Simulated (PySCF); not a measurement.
# Timings for C14H11: KT2 and PBE0

C14H11 (SMILES c1ccc2c(c1)[CH+]c1ccccc1C2) has 25 atoms, and is taken here with a charge of +1 and with spin multiplicity 1. An NMR calculation at the PBE0/pcSseg-1 level (293 basis functions) took 96 s in PySCF, on 1 thread of an Arm Neoverse V1. Every run below took under five minutes.

Neighbour distances: C–C 1.38 to 1.49 Å, C–H 1.09 to 1.11 Å. NMR calculations, run with PySCF 2.14.0 (with in-house routines). Settings: pcSseg-1 (293 functions); density fitting. Hardware for each run: 1 thread of an Arm Neoverse V1.
- KT2: 2.0 min; mean C shielding 53.8 ppm, mean H shielding 23.53 ppm, HOMO–LUMO gap 2.14 eV
- PBE0 (also field gradients and a triplet excitation): 96 s; mean C shielding 44.0 ppm, mean H shielding 23.27 ppm, HOMO–LUMO gap 3.68 eV

No cost ratio is given, since the runs differ in settings.

Times are wall-clock times, each measured once on a shared host, where other jobs can slow it. Results belong to these settings; their convergence is not shown here.
